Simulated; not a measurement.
# How long does PBE0 take for In5Sn?

In5Sn has 6 atoms, and is taken here with a charge of +1 and with spin multiplicity 1. A run at the PBE0-D4/def2-TZVP level (300 basis functions) took 19 s, on 4 threads of an Arm Neoverse V1. Every run below took under five minutes.

Neighbour distances: In–Sn 2.82 to 2.98 Å, In–In 2.90 to 3.51 Å. Single points, run with an electronic-structure code. Settings: def2-TZVP (300 functions); no search from other starts; core potential. Each run used 4 threads of an Arm Neoverse V1.

| Method | Energy (hartree) | HOMO–LUMO gap (eV) | Wall time | Notes |
| --- | --- | --- | --- | --- |
| PBE-D4 | −1165.01147 | 0.39 | 7.5 s | started from an earlier run |
| PBE0-D4 | −1164.97993 | 1.52 | 19 s |  |
| ωB97M-V | −1164.62325 | 4.53 | 76 s | started from an earlier run |

No ratio to PBE-D4 is drawn for PBE0-D4 or ωB97M-V, because of different settings or a start from an earlier run.

The PBE0-D4 run was launched with `dft run in.yaml --threads 4 --pin off --events-out ev --progress --plain --max-ram 6963MiB`.

Times are wall-clock times, each measured once on a host shared with other jobs, which makes it rough. The program was a development build of December 2026, and later builds may differ in speed. The results hold for the settings shown, and need not be converged.
